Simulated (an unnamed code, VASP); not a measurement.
# How long does HSE06 take for Si64C?

The system is a supercell of composition Si64C with a charge of −2 per cell. A run at the HSE06 level (65 atoms, 1×1×1 shifted k mesh) needed 29 s in the unnamed code, on one NVIDIA H100 GPU and 2 threads of an AMD EPYC 7R13 (Zen 3).

Cell: 65 atoms, edges of 10.866 Å, angles of 90°, 19.74 Å³ per atom. Single points with forces, populations and analysis of states, computed with the unnamed code. Settings: a 1×1×1 shifted k mesh; no spin polarisation; symmetry off. Hardware for each run: one NVIDIA H100 GPU and 2 threads of an AMD EPYC 7R13 (Zen 3).

| Method | Basis | Gap (eV) | Largest force (eV/Å) | Wall time |
| --- | --- | --- | --- | --- |
| r²SCAN | PAW, 500 eV | 0.29 | 0.301 | 6.7 s |
| HSE06 | PAW, 420 eV | – | 0.345 | 29 s |

No cost ratio is given, since the runs differ in settings. At one k point in this cell, the results of HSE06 may be off.

The cell is the same as above. Single point with forces, stress and populations, run with VASP 6.6.1. Settings: plane waves to 520 eV with PAW (C, Si); a 1×1×1 shifted k mesh; spin-polarised; symmetry off. PBEsol result: largest force 0.348 eV/Å.

The HSE06 run was launched with `dft run in.yaml --threads 2 --pin off --max-ram 20900MiB --runs-dir r --events-out ev --progress --plain --backend cuda --devices 0, --max-vram 18GiB`.

Each time is the wall time of a single run on a shared host, where other jobs can slow it. Other jobs may have used the GPU too. The times of the unnamed code are those of a development build of December 2026. Gaps lie between the cell's highest filled and lowest empty level on the k mesh. The results hold for the settings shown, and need not be converged.
